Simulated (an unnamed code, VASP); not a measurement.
# How long does HSE06 take for Ge2Si10?

The system is an interface cell of composition Ge2Si10. A run at the HSE06+SOC level (12 atoms, 4×3×1 k mesh) needed 1.8 min in the unnamed code, on 7 threads of an Arm Neoverse V2.

Cell: 12 atoms, edges of 4.013, 5.676 and 11.429 Å, angles of 90°. Single point with forces, populations and analysis of states, computed with the unnamed code. Settings: plane waves to 420 eV with PAW; a 4×3×1 k mesh; noncollinear spin. HSE06+SOC took 1.8 min on 7 threads of an Arm Neoverse V2. Result: gap 0.86 eV, largest force 0.095 eV/Å.

The cell is the same as above. Single point with forces and stress, run with VASP 6.6.1. Settings: plane waves to 410 eV with PAW (Ge_d, Si); a 6×4×2 k mesh; no spin polarisation; PBEsol. Result: gap 0.15 eV, largest force 0.017 eV/Å.

The HSE06+SOC run was launched with `dft run in.yaml --threads 7 --pin off --max-ram 13300MiB --runs-dir r --events-out ev --progress --plain`.

Times are wall-clock times, each measured once on a host shared with other jobs, which makes it rough. The times of the unnamed code are those of a development build of December 2026. With spin, its times can include a search for a lower state. Gaps lie between the cell's highest filled and lowest empty level on the k mesh. Results belong to these settings; their convergence is not shown here.
